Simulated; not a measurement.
Timings for KF2: PBE, CCSD(T) and more

KF2 has 3 atoms, and is taken here with a charge of −1 and with spin multiplicity 5, which need not be its ground state. A run at the CCSD(T)/def2-TZVPPD level (116 basis functions) needed 12 s, on 4 threads of an Arm Neoverse V2, building on an earlier run. Every run below took under a minute.

No bond of normal length joins K, F and F, which come within 3.56 Å. Single points, run with an electronic-structure code. Settings: unrestricted; no search from other starts; started from an earlier run. Each run used 4 threads of an Arm Neoverse V2.

Method      Basis                        Energy (hartree)  Correlation energy (hartree)  Wall time  Notes
LDA         def2-TZVPD (116 functions)   −796.38144        –                             1.9 s
PBE-D4      def2-TZVPD (116 functions)   −799.03165        –                             2.3 s
r²SCAN-D4   def2-TZVPD (116 functions)   −799.32332        –                             6.5 s
HF          def2-TZVPD (116 functions)   −797.96597        –                             7.0 s
HSE06-D4    def2-TZVPD (116 functions)   −799.07536        –                             3.0 s
r²SCAN0-D4  def2-TZVPD (116 functions)   −799.31105        –                             7.5 s
ωB97M-V     def2-TZVPD (116 functions)   −799.35367        –                             47 s
MP2         def2-TZVPD (116 functions)   −798.52487        −0.55887                      6.0 s      7 frozen orbitals
RPA@PBE     def2-TZVPD (116 functions)   −798.87918        −0.93625                      7.5 s      7 frozen orbitals
CCSD(T)     def2-TZVPPD (116 functions)  −798.57184        −0.60584                      12 s       7 frozen orbitals

No ratio to PBE-D4/def2-TZVPD is drawn for the higher levels, because of different settings or a start from an earlier run. The highest filled level lies above zero in at least one run, where the extra charge is then held only by the finite basis.

The CCSD(T)/def2-TZVPPD run was launched with:
    dft run in.yaml --threads 4 --pin off --events-out ev --progress --plain --max-ram 3916MiB

Each time is the wall time of a single run on a shared host, where other jobs can slow it. The program was a development build of December 2026, and later builds may differ in speed. Results belong to these settings; their convergence is not shown here.
